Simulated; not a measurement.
# How long does r²SCAN take for C3H2NNa?

C3H2NNa (SMILES [Na][N]=c1cc1) has 7 atoms, and is taken here as neutral and with spin multiplicity 1. A run at the r²SCAN-D4/def2-SVP level (81 basis functions) took 1.3 s, on 1 thread of an Intel Xeon 6975P-C (Granite Rapids).

Neighbour distances: Na–N 2.04 Å, C–N 1.22 Å, C–C 1.33 to 1.48 Å, C–H 1.07 to 1.08 Å. Single points, run with an electronic-structure code. Each run used 1 thread of an Intel Xeon 6975P-C (Granite Rapids).

| Method | Basis | Energy (hartree) | Wall time | Notes |
| --- | --- | --- | --- | --- |
| r²SCAN-D4 | def2-SVP (81 functions) | −332.12400 | 1.3 s | no search from other starts |
| HF | STO-3G (31 functions) | −326.78480 | 0.12 s |  |

No ratio is drawn from the two times, since the runs differ in settings.

The r²SCAN-D4/def2-SVP run was launched with `dft run input.yaml --threads 1 --pin off --max-ram 2610MiB --events-out events.jsonl --progress --plain --runs-dir runs`.

Times are wall-clock times, each measured once on a host shared with other jobs, which makes it rough. The times of the program are those of a development build of December 2026. Unless noted, its times include a search for a lower state from other starts. The results hold for the settings shown, and need not be converged.
